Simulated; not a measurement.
What PBE and r²SCAN cost for YbCoGa5

The system is a crystal of composition YbCoGa5. A relaxation of cell and atoms at the r²SCAN level (7 atoms, 8×8×6 k mesh) took 53 s, on 8 threads of an Arm Neoverse V2. Every run below took under a minute.

Starting cell: 7 atoms, space group P4/mmm, edges of 4.196, 4.196 and 6.776 Å, angles of 90°, 17.04 Å³ per atom. Relaxations of cell and atoms, computed with an electronic-structure code. Settings: an 8×8×6 k mesh; no spin polarisation. Hardware for each run: 8 threads of an Arm Neoverse V2.

Method  Basis        Relaxed volume (Å³/atom)  Gap (eV)  Wall time  Notes
PBE     PAW, 420 eV  17.20                     none      28 s
PBEsol  PAW, 420 eV  16.27                     none      28 s
r²SCAN  PAW, 500 eV  16.55                     none      53 s       also fields on a grid

No ratio to PBE is drawn for r²SCAN, since the runs differ in settings.

The r²SCAN run was launched with:
    dft run input.yaml --threads 8 --pin off --max-ram 14336MiB --backend cpu --events-out ev --progress --plain --runs-dir out

Each time is the wall time of a single run on a shared host, where other jobs can slow it. The program was a development build of December 2026, and later builds may differ in speed. Results belong to these settings; their convergence is not shown here.
